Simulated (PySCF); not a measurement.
# The cost of calculations on C7H7F

C7H7F (SMILES C=C1C=CC1=CCF) has 15 atoms, and is taken here as neutral and with spin multiplicity 1. A TDDFT calculation at the PBE0/def2-SVPD level (219 basis functions) needed 27 s in PySCF, on 1 thread of an Arm Neoverse V2. Every run below took under five minutes.

Neighbour distances: C–F 1.37 Å, C–C 1.32 to 1.50 Å, C–H 1.07 to 1.10 Å. TDDFT calculation with polarisability, run with PySCF 2.14.0 (with in-house routines). Settings: def2-SVPD (219 functions); density fitting. PBE0 (6 singlets and 2 triplets) took 27 s on 1 thread of an Arm Neoverse V2. Result: lowest singlet excitation 4.73 eV, HOMO–LUMO gap 5.64 eV.

Neighbour distances: C–F 1.37 Å, C–C 1.32 to 1.50 Å, C–H 1.07 to 1.10 Å. TDDFT calculation with polarisability, computed with PySCF 2.14.0 (with in-house routines). Settings: def2-SVPD (219 functions); density fitting. B3LYP (3 singlets and 5 triplets) took 78 s on 1 thread of an Intel Xeon at 2.5 GHz. Result: lowest singlet excitation 4.61 eV, HOMO–LUMO gap 5.22 eV.

Times are wall-clock times, each measured once on a host shared with other jobs, which makes it rough. Results belong to these settings; their convergence is not shown here.
